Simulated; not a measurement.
# Timings for RbBrF6: PBE, r²SCAN and more

The system is a crystal of composition RbBrF6. A relaxation of cell and atoms at the r²SCAN level (8 atoms, 6×6×6 k mesh) took 50 s, on 4 threads of an AMD EPYC 7B13 (Zen 3).

Starting cell: 8 atoms, space group R-3, edges of 5.313 Å, angles of 97.7°, 18.19 Å³ per atom. Relaxations of cell and atoms, run with an electronic-structure code. Settings: a 6×6×6 k mesh; no spin polarisation. Each one ran with 4 threads of an AMD EPYC 7B13 (Zen 3).

| Method | Basis | Relaxed volume (Å³/atom) | Gap (eV) | Wall time |
| --- | --- | --- | --- | --- |
| LDA | PAW, 420 eV | 14.37 | 4.05 | 41 s |
| PBE-D3(BJ) | PAW, 420 eV | 16.96 | 3.98 | 37 s |
| r²SCAN | PAW, 500 eV | 15.96 | 4.30 | 50 s |

No ratio to PBE-D3(BJ) is drawn for r²SCAN, since the runs differ in settings.

The r²SCAN run was launched with `dft run input.yaml --threads 4 --pin off --max-ram 10240MiB --backend cpu --events-out ev --progress --plain --runs-dir out`.

Each time is the wall time of a single run on a shared host, where other jobs can slow it. The program was a development build of December 2026, and later builds may differ in speed. Gaps are read on the k mesh, which can miss the band edges. The results hold for the settings shown, and need not be converged.
